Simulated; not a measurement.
# AlN2H5S: results and run times by method

AlN2H5S (SMILES [NH2][AlH][NH]S) has 9 atoms, and is taken here as neutral and with spin multiplicity 1. A run at the CCSD(T)/def2-SVP level (89 basis functions) took 2.5 s, on 2 threads of an Intel Xeon 6975P-C (Granite Rapids). Every run below took under ten seconds.

Neighbour distances include: N–S 1.70 Å, Al–N 1.77 to 1.80 Å, S–H 1.36 Å, Al–H 1.58 Å. Single points, computed with an electronic-structure code. Each run used 2 threads of an Intel Xeon 6975P-C (Granite Rapids).
- MP2 (def2-TZVPP, 216 functions; 12 frozen orbitals): 2.7 s; energy −752.06682 hartree, correlation energy −0.68347 hartree
- CCSD(T) (def2-SVP, 89 functions; 12 frozen orbitals): 2.5 s; energy −751.61253 hartree, correlation energy −0.59415 hartree

No ratio is drawn from the two times, since the runs differ in settings.

The CCSD(T)/def2-SVP run was launched with `dft run input.yaml --threads 2 --pin off --max-ram 5220MiB --events-out events.jsonl --progress --plain --runs-dir runs`.

Each time is the wall time of a single run on a shared host, where other jobs can slow it. The program was a development build of December 2026, and later builds may differ in speed. Unless noted, its times include a search for a lower state from other starts. Results belong to these settings; their convergence is not shown here.
